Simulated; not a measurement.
# What PBE and CCSD(T) cost for CH4BMgN

CH4BMgN (SMILES CN=[B][MgH]) has 8 atoms, and is taken here as neutral and with spin multiplicity 1. A run at the CCSD(T)/def2-TZVPP level (181 basis functions) took 35 s, on 2 threads of an Intel Xeon Platinum 8375C (Ice Lake). Every run below took under a minute.

Neighbour distances include: Mg–B 2.20 Å, C–N 1.40 Å, B–N 1.25 Å, Mg–H 1.70 Å. Single points, run with an electronic-structure code. Settings: def2-TZVPP (181 functions). Each run used 2 threads of an Intel Xeon Platinum 8375C (Ice Lake).

| Method | Energy (hartree) | Correlation energy (hartree) | HOMO–LUMO gap (eV) | Wall time | Notes |
| --- | --- | --- | --- | --- | --- |
| PBE-D4 | −319.93584 | – | – | 1.6 s |  |
| r²SCAN-D4 | −320.11820 | – | – | 2.5 s |  |
| B3LYP-D4 | −320.26154 | – | – | 2.2 s |  |
| PBE0-D4 | −319.96538 | – | 6.40 | 2.0 s |  |
| ωB97M-V | −320.15314 | – | – | 6.0 s |  |
| CCSD(T) | −319.69733 | −0.72979 | – | 35 s | 4 frozen orbitals |

With matching settings and hardware, r²SCAN-D4 took about 1.6 times as long as PBE-D4, ωB97M-V about 3.9 times and CCSD(T) about 22 times.

The CCSD(T) run was launched with `dft run in.yaml --threads 2 --pin off --events-out ev --progress --plain --max-ram 4352MiB`.

Times are wall-clock times, each measured once on a host shared with other jobs, which makes it rough. The program was a development build of December 2026, and later builds may differ in speed. Unless noted, its times include a search for a lower state from other starts. The results hold for the settings shown, and need not be converged.
